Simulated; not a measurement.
# Timings for Si3H2F: r²SCAN, CCSD(T) and more

Si3H2F (SMILES F[Si]1=[Si][SiH2]1) has 6 atoms, and is taken here as neutral and with spin multiplicity 2. A run at the CCSD(T)/def2-SVP level (78 basis functions) finished in 15 s, on 1 thread of an Arm Neoverse V2.

Neighbour distances: Si–Si 2.15 to 2.39 Å, Si–F 1.62 Å, Si–H 1.50 Å. Single points, computed with an electronic-structure code. Settings: unrestricted. Each one ran with 1 thread of an Arm Neoverse V2.
- MP2 (def2-TZVPP, 185 functions; 16 frozen orbitals): 26 s; energy −967.98130 hartree, correlation energy −0.56544 hartree
- CCSD(T) (def2-SVP, 78 functions; 16 frozen orbitals): 15 s; energy −967.47899 hartree, correlation energy −0.50425 hartree

No cost ratio is given, since the runs differ in settings. ⟨S²⟩ of the unrestricted determinant reaches 0.96, against 0.75 for a pure spin state. The T1 diagnostic reaches 0.048, so coupled cluster is less dependable here than usual.

Another geometry was used too. Neighbour distances: Si–Si 2.30 to 2.51 Å, Si–F 1.70 Å, Si–H 1.48 Å. Single point, run with an electronic-structure code. Settings: def2-SVP (78 functions); unrestricted; no search from other starts. r²SCAN-D4 took 9.9 s on 1 thread of an Arm Neoverse V2. Result: energy −968.97368 hartree.

The CCSD(T)/def2-SVP run was launched with `dft run input.yaml --threads 1 --pin off --max-ram 2610MiB --events-out events.jsonl --progress --plain --runs-dir runs`.

Times are wall-clock times, each measured once on a shared host, where other jobs can slow it. The program was a development build of December 2026, and later builds may differ in speed. Unless noted, its times include a search for a lower state from other starts. The results hold for the settings shown, and need not be converged.
